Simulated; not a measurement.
# How long does MP2 take for C8H16Cl2GeN2?

C8H16Cl2GeN2 has 29 atoms, and is taken here as neutral and with spin multiplicity 1. A run at the MP2/def2-SVP level (288 basis functions) took 15 s, on 4 threads of an Arm Neoverse V2, building on an earlier run.

Neighbour distances include: Ge–Cl 2.17 Å, Ge–N 1.80 Å, C–N 1.46 Å, C–C 1.54 Å. Single points, run with an electronic-structure code. Settings: no search from other starts. Each one ran with 4 threads of an Arm Neoverse V2.
- PBE-D4 (def2-SVP, 288 functions; started from an earlier run): 6.5 s; energy −3419.42703 hartree, HOMO–LUMO gap 4.32 eV
- r²SCAN-D4 (def2-TZVP, 528 functions; started from an earlier run): 27 s; energy −3421.37574 hartree, HOMO–LUMO gap 4.68 eV
- HF (6-31G, 175 functions): 4.0 s; energy −3415.03058 hartree, HOMO–LUMO gap 13.18 eV
- B3LYP-D4 (6-31G, 175 functions): 6.5 s; energy −3421.09340 hartree, HOMO–LUMO gap 5.53 eV
- PBE0-D4 (def2-SVP, 288 functions; started from an earlier run): 15 s; energy −3419.62429 hartree, HOMO–LUMO gap 6.70 eV
- MP2 (def2-SVP, 288 functions; 29 frozen orbitals; started from an earlier run): 15 s; energy −3416.71793 hartree, correlation energy −1.94549 hartree

On like hardware and at like settings, B3LYP-D4/6-31G took about 1.6 times as long as HF/6-31G. No ratio to HF/6-31G is drawn for PBE0-D4/def2-SVP or MP2/def2-SVP, since the runs differ in settings.

The MP2/def2-SVP run was launched with `dft run in.yaml --threads 4 --pin off --events-out ev --progress --plain --max-ram 6963MiB`.

Times are wall-clock times, each measured once on a shared host, where other jobs can slow it. The program was a development build of December 2026, and later builds may differ in speed. The results hold for the settings shown, and need not be converged.
